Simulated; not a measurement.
# Timings for Ca3Ga3N5: LDA and r²SCAN

The system is a periodic cell of composition Ca3Ga3N5. A run at the r²SCAN level (22 atoms, 5×5×4 k mesh) took 5.7 min, on 2 threads of an Arm Neoverse N1. Every run below took under ten minutes.

Cell: 22 atoms, space group P-1, edges of 5.910, 6.883 and 8.476 Å, angles of 107.5°, 105.5° and 95.2°, 14.16 Å³ per atom. Single points with forces, stress, populations and field gradients, run with an electronic-structure code. Settings: a 5×5×4 k mesh; no spin polarisation. Each one ran with 2 threads of an Arm Neoverse N1.
- LDA (plane waves to 420 eV with PAW): 2.9 min; gap 1.65 eV, pressure −8.2 GPa, largest force 0.370 eV/Å
- r²SCAN (plane waves to 500 eV with PAW): 5.7 min; gap 2.11 eV, pressure −3.3 GPa, largest force 0.337 eV/Å

No cost ratio is given, since the runs differ in settings.

The r²SCAN run was launched with `dft run input.yaml --threads 2 --pin off --max-ram 5120MiB --backend cpu --events-out ev --progress --plain --runs-dir out`.

Each time is the wall time of a single run on a host shared with other jobs, which makes it rough. The program was a development build of December 2026, and later builds may differ in speed. Gaps are read on the k mesh, which can miss the band edges. Results belong to these settings; their convergence is not shown here.
